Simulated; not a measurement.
# GaGeNH4O at 2 levels of theory: results, times and hardware

GaGeNH4O has 8 atoms, and is taken here as neutral and with spin multiplicity 3, which need not be its ground state. A run at the PBE0/def2-TZVPD level (221 basis functions) took 24 s, on 2 threads of an Intel Xeon Platinum 8259CL (Cascade Lake).

Neighbour distances include: Ga–Ge 2.88 Å, Ge–O 1.72 Å, Ga–O 1.92 Å, Ge–N 2.06 Å. Single point, computed with an electronic-structure code. Settings: def2-TZVPD (221 functions); unrestricted. PBE0 took 24 s on 2 threads of an Intel Xeon Platinum 8259CL (Cascade Lake). Result: energy −4133.59732 hartree.

Another geometry was used too. Neighbour distances include: Ga–Ge 2.85 Å, Ge–O 1.67 Å, Ga–O 1.91 Å, Ge–N 2.14 Å. Single point, run with an electronic-structure code. Settings: def2-SVP (112 functions); unrestricted; no search from other starts. r²SCAN-D4 took 5.4 s on 2 threads of an Intel Xeon Platinum 8259CL (Cascade Lake). Result: energy −4133.50832 hartree.

The PBE0/def2-TZVPD run was launched with `dft run input.yaml --threads 2 --pin off --max-ram 4350MiB --events-out events.jsonl --progress --plain --runs-dir runs`.

Times are wall-clock times, each measured once on a host shared with other jobs, which makes it rough. The times of the program are those of a development build of December 2026. Unless noted, its times include a search for a lower state from other starts. The results hold for the settings shown, and need not be converged.
